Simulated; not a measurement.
# The cost of calculations on GeNH3Se

GeNH3Se (SMILES [NH2+]1[GeH-][Se]1) has 6 atoms, and is taken here as neutral and with spin multiplicity 1. A run at the CCSD(T)/def2-TZVP level (145 basis functions) finished in 42 s, on 2 threads of an Arm Neoverse V1. Every run below took under a minute.

Neighbour distances include: Ge–Se 2.43 Å, N–Se 1.95 Å, Ge–N 2.12 Å, Ge–H 1.63 Å. Single points, computed with an electronic-structure code. Each one ran with 2 threads of an Arm Neoverse V1.

| Method | Basis | Energy (hartree) | Wall time | Notes |
| --- | --- | --- | --- | --- |
| r²SCAN-D4 | def2-SVP (93 functions) | −4534.46664 | 1.4 s | no search from other starts |
| HF | STO-3G (44 functions) | −4480.76926 | 0.22 s |  |

No ratio is drawn from the two times, since the runs differ in settings.

Another geometry was used too. Neighbour distances include: Ge–Se 2.50 Å, N–Se 1.94 Å, Ge–N 2.08 Å, Ge–H 1.60 Å. Single point, run with an electronic-structure code. Settings: def2-TZVP (145 functions). CCSD(T) (19 frozen orbitals) took 42 s on 2 threads of an Arm Neoverse V1. Result: energy −4532.18239 hartree, correlation energy −0.76435 hartree.

The CCSD(T)/def2-TZVP run was launched with `dft run input.yaml --threads 2 --pin off --max-ram 4350MiB --events-out events.jsonl --progress --plain --runs-dir runs`.

Times are wall-clock times, each measured once on a shared host, where other jobs can slow it. The times of the program are those of a development build of December 2026. Unless noted, its times include a search for a lower state from other starts. Results belong to these settings; their convergence is not shown here.
